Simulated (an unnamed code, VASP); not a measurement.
# How long does r²SCAN take for BaCu2S2?

The system is a crystal of composition BaCu2S2. A relaxation of cell and atoms at the r²SCAN+rVV10 level (10 atoms, 12×12×2 k mesh) took 3.8 min in the unnamed code, on 4 threads of an Intel Xeon at 2.5 GHz (Skylake/Cascade Lake).

Starting cell: 10 atoms, space group P6_3/mmc, edges of 3.926, 3.926 and 15.417 Å, angles of 90°, 90° and 120°, 20.58 Å³ per atom. Relaxation of cell and atoms, run with the unnamed code. Settings: plane waves to 500 eV with PAW; a 12×12×2 k mesh; no spin polarisation. r²SCAN+rVV10 took 3.8 min on 4 threads of an Intel Xeon at 2.5 GHz (Skylake/Cascade Lake). Result: relaxed volume 21.11 Å³/atom, gap 0.16 eV.

The cell is the same as at the start above. Single point with forces, stress and fields on a grid, run with VASP 6.6.1. Settings: plane waves to 600 eV with PAW (Ba_sv, Cu, S); a 6×6×2 k mesh; no spin polarisation; PBEsol. Result: no gap, pressure 1.0 GPa, largest force 0.089 eV/Å.

The r²SCAN+rVV10 run was launched with `dft run input.yaml --threads 4 --pin off --max-ram 4608MiB --backend cpu --events-out ev --progress --plain --runs-dir out`.

Times are wall-clock times, each measured once on a shared host, where other jobs can slow it. The times of the unnamed code are those of a development build of December 2026. Gaps are read on the k mesh, which can miss the band edges. Results belong to these settings; their convergence is not shown here.
